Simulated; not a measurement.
# Timings for HfHCl4F: r²SCAN and PBE0

HfHCl4F has 7 atoms, and is taken here as neutral and with spin multiplicity 1. A geometry optimisation at the PBE0/def2-SVP level (123 basis functions) finished in 53 s, on 2 threads of an Arm Neoverse V2. Every run below took under five minutes.

Neighbour distances at the start: Hf–Cl 2.31 to 2.68 Å, F–H 0.91 Å. No bond of normal length joins HfCl4 and HF, which come within 2.63 Å. Geometry optimisation, run with an electronic-structure code. Settings: def2-SVP (123 functions); core potential. PBE0 took 53 s on 2 threads of an Arm Neoverse V2. Result: energy −1988.23330 hartree, dipole 2.61 D.

Neighbour distances at the start: Hf–Cl 2.32 to 2.68 Å, F–H 0.91 Å. No bond of normal length joins HfCl4 and HF, which come within 2.63 Å. Geometry optimisation, run with an electronic-structure code. Settings: def2-SVP (123 functions); core potential. r²SCAN took 88 s on 4 threads of an Arm Neoverse N1. Result: energy −1988.82215 hartree, dipole 2.65 D.

The PBE0 run was launched with `dft run input.yaml --threads 2 --pin off --max-ram 3072MiB --backend cpu --events-out ev --progress --plain --runs-dir out`.

Each time is the wall time of a single run on a host shared with other jobs, which makes it rough. The times of the program are those of a development build of December 2026. Unless noted, its times include a search for a lower state from other starts. The results hold for the settings shown, and need not be converged.
